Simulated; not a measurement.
AlB2 at 13 levels of theory: results, times and hardware

AlB2 has 3 atoms, and is taken here with a charge of +1 and with spin multiplicity 3, which need not be its ground state. A run at the B2PLYP/def2-QZVPP level (184 basis functions) needed 4.8 min, on 1 thread of an Arm Neoverse V2. Every run below took under ten minutes.

Neighbour distances: Al–B 1.99 to 2.20 Å. Single points, run with an electronic-structure code.

Method    Basis                       Energy (hartree)  Correlation energy (hartree)  Wall time  Hardware                                            Notes
BLYP      def2-QZVPP (184 functions)  −291.53833        –                             95 s       1 thread, Arm Neoverse V2                           unrestricted
PBE       def2-QZVPP (184 functions)  −291.32511        –                             71 s       1 thread, Arm Neoverse V2                           unrestricted
B97M-V    def2-QZVPP (184 functions)  −291.50186        –                             6.1 min    1 thread, Arm Neoverse V2                           unrestricted
r²SCAN    def2-QZVPP (184 functions)  −291.47986        –                             5.5 min    1 thread, Arm Neoverse V2                           unrestricted
HF        def2-QZVPP (184 functions)  −290.78430        –                             42 s       1 thread, Arm Neoverse V2                           unrestricted
B3LYP     def2-QZVPP (184 functions)  −291.56270        –                             2.4 min    1 thread, Arm Neoverse V2                           unrestricted
PBE0      def2-QZVPP (184 functions)  −291.34764        –                             96 s       1 thread, Arm Neoverse V2                           unrestricted
ωB97M-V   def2-QZVPP (184 functions)  −291.49367        –                             1.7 min    1 thread, Arm Neoverse V2                           unrestricted
B2PLYP    def2-QZVPP (184 functions)  −291.36551        –                             4.8 min    1 thread, Arm Neoverse V2                           7 frozen orbitals; unrestricted
RPA@PBE   cc-pVDZ (46 functions)      −291.02803        −0.34996                      14 s       1 thread, AMD EPYC 7R13 (Zen 3)                     7 frozen orbitals; unrestricted
CCSD(T)   cc-pVDZ (46 functions)      −290.91975        −0.17706                      28 s       1 thread, AMD EPYC 7R13 (Zen 3)                     7 frozen orbitals; restricted open-shell; also forces
CCSDT(Q)  cc-pVDZ (46 functions)      −290.92518        −0.18248                      46 s       1 thread, AMD EPYC 7R13 (Zen 3)                     7 frozen orbitals; restricted open-shell
CCSDTQ    cc-pVDZ (46 functions)      −290.92541        −0.18271                      94 s       1 × NVIDIA H100 + 2 threads, AMD EPYC 7R13 (Zen 3)  7 frozen orbitals; restricted open-shell

No ratio to PBE/def2-QZVPP is drawn for the higher levels, because of different hardware or settings or searches for a lower state. ⟨S²⟩ of the unrestricted determinant reaches 2.85, against 2.00 for a pure spin state. CCSDTQ/cc-pVDZ lies 5.66 millihartree below CCSD(T)/cc-pVDZ. The T1 diagnostic reaches 0.091, so coupled cluster is less dependable here than usual.

The B2PLYP/def2-QZVPP run was launched with:
    dft run in.yaml --threads 1 --pin off --events-out ev --progress --plain --max-ram 2393MiB

Times are wall-clock times, each measured once on a shared host, where other jobs can slow it. Other jobs may have used the GPU too. The program was a development build of December 2026, and later builds may differ in speed. Unless noted, its times include a search for a lower state from other starts. The results hold for the settings shown, and need not be converged.
